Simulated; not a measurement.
What HF and r²SCAN cost for C6H12Si

C6H12Si (SMILES CCC(C)C#C[SiH3]) has 19 atoms, and is taken here as neutral and with spin multiplicity 1. A run at the r²SCAN-D4/def2-SVP level (162 basis functions) needed 2.2 s, on 4 threads of an Arm Neoverse V1.

Neighbour distances: Si–C 1.84 Å, C–C 1.21 to 1.54 Å, Si–H 1.47 Å, C–H 1.09 to 1.10 Å. Single points, computed with an electronic-structure code. Hardware for each run: 4 threads of an Arm Neoverse V1.

Method     Basis                     Energy (hartree)  Wall time  Notes
r²SCAN-D4  def2-SVP (162 functions)  −524.85812        2.2 s      no search from other starts
HF         STO-3G (51 functions)     −516.98656        0.22 s

No cost ratio is given, since the runs differ in settings.

The r²SCAN-D4/def2-SVP run was launched with:
    dft run input.yaml --threads 4 --pin off --max-ram 7830MiB --events-out events.jsonl --progress --plain --runs-dir runs

Each time is the wall time of a single run on a host shared with other jobs, which makes it rough. The program was a development build of December 2026, and later builds may differ in speed. Unless noted, its times include a search for a lower state from other starts. Results belong to these settings; their convergence is not shown here.
